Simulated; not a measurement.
# What PBE and PBE0 cost for C5H8Cl3InN2

C5H8Cl3InN2 has 19 atoms, and is taken here with a charge of +1 and with spin multiplicity 2. A run at the PBE0-D4/def2-TZVP level (426 basis functions) took 2.2 min, on 4 threads of an Arm Neoverse V2. Every run below took under five minutes.

Neighbour distances include: In–Cl 2.39 to 2.40 Å, In–C 2.25 Å, C–N 1.36 to 1.46 Å, C–C 1.37 Å. Single points, run with an electronic-structure code. Settings: def2-TZVP (426 functions); unrestricted; no search from other starts; core potential. Each run used 4 threads of an Arm Neoverse V2.
- PBE-D4 (started from an earlier run): 58 s; energy −1874.65977 hartree
- PBE0-D4: 2.2 min; energy −1874.76909 hartree
- r²SCAN0-D4 (started from an earlier run): 2.9 min; energy −1875.29207 hartree

No ratio to PBE-D4 is drawn for PBE0-D4 or r²SCAN0-D4, because of different settings or a start from an earlier run.

The PBE0-D4 run was launched with `dft run in.yaml --threads 4 --pin off --events-out ev --progress --plain --max-ram 6963MiB`.

Each time is the wall time of a single run on a shared host, where other jobs can slow it. The times of the program are those of a development build of December 2026. The results hold for the settings shown, and need not be converged.
